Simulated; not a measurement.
# Timings for CH2CuGaSi: HF and r²SCAN

CH2CuGaSi has 6 atoms, and is taken here with a charge of +1 and with spin multiplicity 2. A run at the r²SCAN-D4/def2-SVP level (105 basis functions) finished in 12 s, on 2 threads of an Arm Neoverse V2. Every run below took under a minute.

Neighbour distances include: Cu–Si 2.33 Å, Ga–C 2.43 Å, Si–C 1.76 Å, Cu–H 1.59 Å. Single points, computed with an electronic-structure code. Settings: unrestricted. Hardware for each run: 2 threads of an Arm Neoverse V2.

| Method | Basis | Energy (hartree) | Wall time | Notes |
| --- | --- | --- | --- | --- |
| r²SCAN-D4 | def2-SVP (105 functions) | −3893.11122 | 12 s | no search from other starts |
| HF | STO-3G (52 functions) | −3845.35493 | 50 s |  |

No cost ratio is given, since the runs differ in settings. ⟨S²⟩ of the unrestricted determinant reaches 3.67, against 0.75 for a pure spin state.

The r²SCAN-D4/def2-SVP run was launched with `dft run input.yaml --threads 2 --pin off --max-ram 4350MiB --events-out events.jsonl --progress --plain --runs-dir runs`.

Times are wall-clock times, each measured once on a host shared with other jobs, which makes it rough. The program was a development build of December 2026, and later builds may differ in speed. Unless noted, its times include a search for a lower state from other starts. Results belong to these settings; their convergence is not shown here.
